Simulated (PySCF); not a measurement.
What ωB97X and PBE0 cost for C5H7

C5H7 (SMILES C=CC1[CH-]C1) has 12 atoms, and is taken here with a charge of −1 and with spin multiplicity 1. A run at the PBE0-D3(BJ)/ma-def2-TZVP level (217 basis functions) took 8.0 s in PySCF, on 1 thread of an Arm Neoverse V2. Every run below took under a minute.

Neighbour distances: C–C 1.35 to 1.54 Å, C–H 1.09 to 1.11 Å. Single points, run with PySCF 2.14.0 (with in-house routines). Settings: ma-def2-TZVP (217 functions); density fitting. Each run used 1 thread of an Arm Neoverse V2.

Method        Energy (hartree)  HOMO–LUMO gap (eV)  Wall time
PBE0-D3(BJ)   −194.46714        2.54                8.0 s
ωB97X-D3(BJ)  −194.80534        5.67                10 s

The highest filled level lies above zero in at least one run, where the extra charge is then held only by the finite basis.

Each time is the wall time of a single run on a host shared with other jobs, which makes it rough. Results belong to these settings; their convergence is not shown here.
